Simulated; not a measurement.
# What PBE and CCSD(T) cost for CH2BrSi

CH2BrSi (SMILES [SiH+]=CBr) has 5 atoms, and is taken here with a charge of +1 and with spin multiplicity 1. A run at the CCSD(T)/def2-TZVPP level (149 basis functions) finished in 27 s, on 2 threads of an Arm Neoverse V1. Every run below took under a minute.

Neighbour distances: C–Br 1.80 Å, Si–C 1.83 Å, Si–H 1.52 Å, C–H 1.09 Å. Single points, computed with an electronic-structure code. Settings: def2-TZVPP (149 functions). Each one ran with 2 threads of an Arm Neoverse V1.
- PBE-D4: 1.8 s; energy −2901.99897 hartree
- r²SCAN-D4: 3.8 s; energy −2902.50727 hartree
- B3LYP-D4: 2.4 s; energy −2902.63241 hartree
- PBE0-D4: 2.4 s; energy −2902.10654 hartree, HOMO–LUMO gap 3.86 eV
- ωB97M-V: 9.0 s; energy −2902.39132 hartree
- CCSD(T) (15 frozen orbitals): 27 s; energy −2900.58752 hartree, correlation energy −0.57261 hartree

At the same numerical settings on the same kind of machine, r²SCAN-D4 took about 2.1 times as long as PBE-D4, ωB97M-V about 5.1 times and CCSD(T) about 15 times.

The CCSD(T) run was launched with `dft run in.yaml --threads 2 --pin off --events-out ev --progress --plain --max-ram 4352MiB`.

Times are wall-clock times, each measured once on a shared host, where other jobs can slow it. The program was a development build of December 2026, and later builds may differ in speed. Unless noted, its times include a search for a lower state from other starts. The results hold for the settings shown, and need not be converged.
